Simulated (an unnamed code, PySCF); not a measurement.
# What r²SCAN cost for C5H3N3

C5H3N3 (SMILES N#Cc1ccnnc1) has 11 atoms, and is taken here as neutral and with spin multiplicity 1.

Neighbour distances: N–N 1.30 Å, C–N 1.15 to 1.32 Å, C–C 1.39 to 1.41 Å, C–H 1.08 Å. Single points, computed with the unnamed code. Each one ran with 2 threads of an Intel Xeon at 2.7 GHz.
- r²SCAN-D4 (def2-SVP, 127 functions; no search from other starts): 2.1 s; energy −356.05411 hartree
- HF (STO-3G, 43 functions): 0.39 s; energy −349.89926 hartree

No cost ratio is given, since the runs differ in settings.

Neighbour distances: N–N 1.30 Å, C–N 1.15 to 1.32 Å, C–C 1.39 to 1.41 Å, C–H 1.08 Å. NMR calculation, computed with PySCF 2.14.0 (with in-house routines). Settings: pcSseg-1 (151 functions); density fitting; continuum solvent, dimethylsulfoxide; ωB97X-D. Result: mean C shielding 46.2 ppm, mean H shielding 22.37 ppm, HOMO–LUMO gap 8.55 eV.

The r²SCAN-D4/def2-SVP run was launched with `dft run input.yaml --threads 2 --pin off --max-ram 4350MiB --events-out events.jsonl --progress --plain --runs-dir runs`.

Each time is the wall time of a single run on a shared host, where other jobs can slow it. The unnamed code was a development build of December 2026, and later builds may differ in speed. Unless noted, its times include a search for a lower state from other starts. Results belong to these settings; their convergence is not shown here.
